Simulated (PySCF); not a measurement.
# Timings for C2H5BCl2O2S: PBE, PBE0 and more

C2H5BCl2O2S (SMILES CS(=O)(=O)CB(Cl)Cl) has 13 atoms, and is taken here as neutral and with spin multiplicity 1. An NMR calculation at the PBE0/def2-SVPD level (227 basis functions) finished in 31 s in PySCF, on 1 thread of an Arm Neoverse V1. Every run below took under a minute.

Neighbour distances include: S–O 1.43 to 1.44 Å, C–S 1.81 to 1.84 Å, B–Cl 1.70 to 1.72 Å, B–C 1.58 Å. NMR calculations, run with PySCF 2.14.0 (with in-house routines). Settings: density fitting. Each run used 1 thread of an Arm Neoverse V1.
- PBE (pcSseg-1, 182 functions; continuum solvent, benzene; also field gradients and a triplet excitation): 22 s; mean C shielding 122.8 ppm, mean H shielding 28.27 ppm, HOMO–LUMO gap 4.50 eV
- revPBE (pcSseg-1, 182 functions): 35 s; mean C shielding 125.0 ppm, mean H shielding 28.58 ppm, HOMO–LUMO gap 4.48 eV
- PBE0 (def2-SVPD, 227 functions): 31 s; mean C shielding 141.2 ppm, mean H shielding 28.59 ppm, HOMO–LUMO gap 6.70 eV

No ratio to PBE/pcSseg-1 is drawn for PBE0/def2-SVPD, since the runs differ in settings.

Times are wall-clock times, each measured once on a shared host, where other jobs can slow it. Results belong to these settings; their convergence is not shown here.
